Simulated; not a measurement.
# How long does PBE0 take for TeO2F2?

TeO2F2 has 5 atoms, and is taken here as neutral and with spin multiplicity 3, which need not be its ground state. A run at the PBE0-D4/def2-TZVP level (174 basis functions) needed 9.0 s, on 4 threads of an Arm Neoverse V2. Every run below took under a minute.

Neighbour distances: Te–F 1.91 Å, Te–O 1.81 Å. Single points, run with an electronic-structure code. Settings: def2-TZVP (174 functions); unrestricted; no search from other starts; core potential. Each one ran with 4 threads of an Arm Neoverse V2.
- PBE-D4 (started from an earlier run): 5.5 s; energy −617.81924 hartree
- r²SCAN-D4 (started from an earlier run): 14 s; energy −618.09515 hartree
- PBE0-D4: 9.0 s; energy −617.78643 hartree

No ratio to PBE-D4 is drawn for r²SCAN-D4 or PBE0-D4, because of different settings or a start from an earlier run.

The PBE0-D4 run was launched with `dft run in.yaml --threads 4 --pin off --events-out ev --progress --plain --max-ram 3916MiB`.

Each time is the wall time of a single run on a host shared with other jobs, which makes it rough. The program was a development build of December 2026, and later builds may differ in speed. The results hold for the settings shown, and need not be converged.
